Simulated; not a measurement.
# How long does r²SCAN take for ZrO2?

The system is a crystal of composition ZrO2. A relaxation of cell and atoms at the r²SCAN level (12 atoms, 6×6×6 k mesh) needed 2.1 min, on 8 threads of an AMD EPYC 7R43 (Zen 3). Every run below took under five minutes.

Starting cell: 12 atoms, space group Pbca, edges of 5.283, 5.075 and 5.101 Å, angles of 90°, 11.40 Å³ per atom. Relaxations of cell and atoms, computed with an electronic-structure code. Settings: no spin polarisation.
- PBE (plane waves to 420 eV with PAW (an earlier set); 4×6×6 mesh): 23 s on 8 threads of an Intel Xeon Platinum 8488C (Sapphire Rapids); relaxed volume 11.16 Å³/atom, gap 3.32 eV
- PBEsol (plane waves to 420 eV with PAW (an earlier set); 6×6×6 mesh): 26 s on 8 threads of an Intel Xeon Platinum 8488C (Sapphire Rapids); relaxed volume 10.82 Å³/atom, gap 3.33 eV
- r²SCAN (plane waves to 600 eV with PAW (an earlier set); 6×6×6 mesh): 2.1 min on 8 threads of an AMD EPYC 7R43 (Zen 3); relaxed volume 10.98 Å³/atom, gap 3.89 eV

No ratio to PBE is drawn for r²SCAN, since the runs differ in hardware and settings.

The r²SCAN run was launched with `dft run input.yaml --threads 8 --pin off --max-ram 22528MiB --backend cpu --events-out ev --progress --plain --runs-dir out`.

Each time is the wall time of a single run on a shared host, where other jobs can slow it. The program was a development build of December 2026, and later builds may differ in speed. Gaps are read on the k mesh, which can miss the band edges. The results hold for the settings shown, and need not be converged.
